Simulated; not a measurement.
# What PBEsol and PBE0 cost for GaGeH4OF

GaGeH4OF has 8 atoms, and is taken here with a charge of +1 and with spin multiplicity 2. A run at the PBE0/def2-TZVPD level (224 basis functions) took 2.5 min, on 2 threads of an AMD EPYC (Zen 3). Every run below took under five minutes.

Neighbour distances include: Ga–F 1.76 Å, Ge–O 1.79 Å, Ga–O 1.77 Å, Ge–H 1.53 to 1.54 Å. Single point, computed with an electronic-structure code. Settings: def2-TZVPD (224 functions); unrestricted. PBE0 took 2.5 min on 2 threads of an AMD EPYC (Zen 3). Result: energy −4178.40116 hartree.

Another geometry was used too. Neighbour distances include: Ga–F 1.76 Å, Ge–O 1.78 Å, Ga–O 1.76 Å, Ge–H 1.54 Å. Single point with forces, computed with an electronic-structure code. Settings: x2c-TZVPPall (214 functions); unrestricted. PBEsol took 13 s on 4 threads of an AMD EPYC 9R45 (Zen 5). Result: energy −4215.70103 hartree.

The PBE0/def2-TZVPD run was launched with `dft run input.yaml --threads 2 --pin off --max-ram 4350MiB --events-out events.jsonl --progress --plain --runs-dir runs`.

Each time is the wall time of a single run on a shared host, where other jobs can slow it. The program was a development build of December 2026, and later builds may differ in speed. Unless noted, its times include a search for a lower state from other starts. The results hold for the settings shown, and need not be converged.
